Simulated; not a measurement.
# The cost of calculations on Cu2N4H8

Cu2N4H8 has 14 atoms, and is taken here with a charge of −1 and with spin multiplicity 2. A run at the PBE0-D4/def2-TZVPD level (316 basis functions) needed 24 s, on 4 threads of an Intel Xeon at 2.8 GHz. Every run below took under a minute.

Neighbour distances: Cu–Cu 2.95 Å, Cu–N 1.82 to 2.00 Å, N–H 1.03 Å. Single points, computed with an electronic-structure code. Settings: def2-TZVPD (316 functions); unrestricted; no search from other starts. Hardware for each run: 4 threads of an Intel Xeon at 2.8 GHz.

| Method | Energy (hartree) | Wall time | Notes |
| --- | --- | --- | --- |
| PBE-D4 | −3504.32211 | 8.5 s | started from an earlier run |
| r²SCAN-D4 | −3504.91572 | 15 s | started from an earlier run |
| PBE0-D4 | −3504.28899 | 24 s |  |

No ratio to PBE-D4 is drawn for r²SCAN-D4 or PBE0-D4, because of different settings or a start from an earlier run. The highest filled level lies above zero in at least one run, where the extra charge is then held only by the finite basis.

The PBE0-D4 run was launched with `dft run in.yaml --threads 4 --pin off --events-out ev --progress --plain --max-ram 4787MiB`.

Times are wall-clock times, each measured once on a host shared with other jobs, which makes it rough. The times of the program are those of a development build of December 2026. The results hold for the settings shown, and need not be converged.
